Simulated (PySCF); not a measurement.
C8H15ClO at 2 levels of theory: results, times and hardware

C8H15ClO (SMILES COCC1CCCCC1Cl) has 25 atoms, and is taken here as neutral and with spin multiplicity 1. An NMR calculation at the PBE0/pcSseg-1 level (252 basis functions) took 57 s in PySCF, on 1 thread of an AMD EPYC 9R45 (Zen 5).

Neighbour distances: C–Cl 1.81 Å, C–O 1.39 to 1.40 Å, C–C 1.52 to 1.53 Å, C–H 1.10 to 1.11 Å. NMR calculations, run with PySCF 2.14.0 (with in-house routines). Settings: pcSseg-1 (252 functions); density fitting. Hardware for each run: 1 thread of an AMD EPYC 9R45 (Zen 5).

Method  Mean C shielding (ppm)  Mean H shielding (ppm)  HOMO–LUMO gap (eV)  Wall time  Notes
KT2     134.6                   28.86                   5.75                67 s
PBE0    137.8                   29.08                   8.29                57 s       also field gradients and fields on a grid

No cost ratio is given, since the runs differ in settings.

Times are wall-clock times, each measured once on a host shared with other jobs, which makes it rough. The results hold for the settings shown, and need not be converged.
